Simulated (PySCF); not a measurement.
# What OLYP and PBE0 cost for C5H9AlO

C5H9AlO (SMILES CC[O][AlH][C]1=CC1) has 16 atoms, and is taken here as neutral and with spin multiplicity 1. An NMR calculation at the PBE0/pcSseg-1 level (171 basis functions) took 18 s in PySCF, on 1 thread of an Arm Neoverse V2.

Neighbour distances include: Al–O 1.64 Å, Al–C 1.96 Å, C–O 1.40 Å, C–C 1.32 to 1.54 Å. NMR calculation, run with PySCF 2.14.0 (with in-house routines). Settings: pcSseg-1 (171 functions); density fitting. PBE0 took 18 s on 1 thread of an Arm Neoverse V2. Result: mean C shielding 112.7 ppm, mean H shielding 28.59 ppm, HOMO–LUMO gap 5.81 eV.

Another geometry was used too. Neighbour distances include: Al–O 1.69 Å, Al–C 1.94 Å, C–O 1.42 Å, C–C 1.31 to 1.53 Å. Single point, run with PySCF 2.14.0 (with in-house routines). Settings: 6-311G** (188 functions); density fitting. OLYP took 20 s on 1 thread of an Arm Neoverse V2. Result: energy −513.51247 hartree, HOMO–LUMO gap 3.88 eV, dipole 0.98 D.

Times are wall-clock times, each measured once on a shared host, where other jobs can slow it. Results belong to these settings; their convergence is not shown here.
